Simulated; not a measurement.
# ZnAl35N35 at 3 levels of theory: results, times and hardware

The system is a supercell of composition ZnAl35N35. A run at the HSE06 level (71 atoms, 1×1×1 shifted k mesh) took 89 s, on 8 threads of an Arm Neoverse V2, building on an earlier run. Every run below took under five minutes.

Cell: 71 atoms, edges of 9.389, 9.389 and 10.035 Å, angles of 90°, 90° and 120°, 10.79 Å³ per atom. Single points with forces, run with an electronic-structure code. Settings: no spin polarisation. Each run used 8 threads of an Arm Neoverse V2.
- PBE (plane waves to 420 eV with PAW (an earlier set); 2×2×2 shifted mesh; started from an earlier run; also populations and analysis of states): 27 s; gap 3.44 eV, largest force 0.114 eV/Å
- r²SCAN (plane waves to 500 eV with PAW (an earlier set); 1×1×1 shifted mesh): 12 s; gap 3.89 eV, largest force 0.215 eV/Å
- HSE06 (plane waves to 420 eV with PAW (an earlier set); 1×1×1 shifted mesh; started from an earlier run; also populations and analysis of states): 89 s; gap 4.45 eV, largest force 0.302 eV/Å

No ratio to PBE is drawn for r²SCAN or HSE06, since the runs differ in settings.

The HSE06 run was launched with `dft run input.yaml --threads 8 --pin off --max-ram 19783MiB --backend cpu --events-out ev --progress --plain --runs-dir out`.

Each time is the wall time of a single run on a shared host, where other jobs can slow it. The times of the program are those of a development build of December 2026. Gaps lie between the cell's highest filled and lowest empty level on the k mesh. The 1×1×1 mesh is coarse, and a denser one would cost more. Results belong to these settings; their convergence is not shown here.
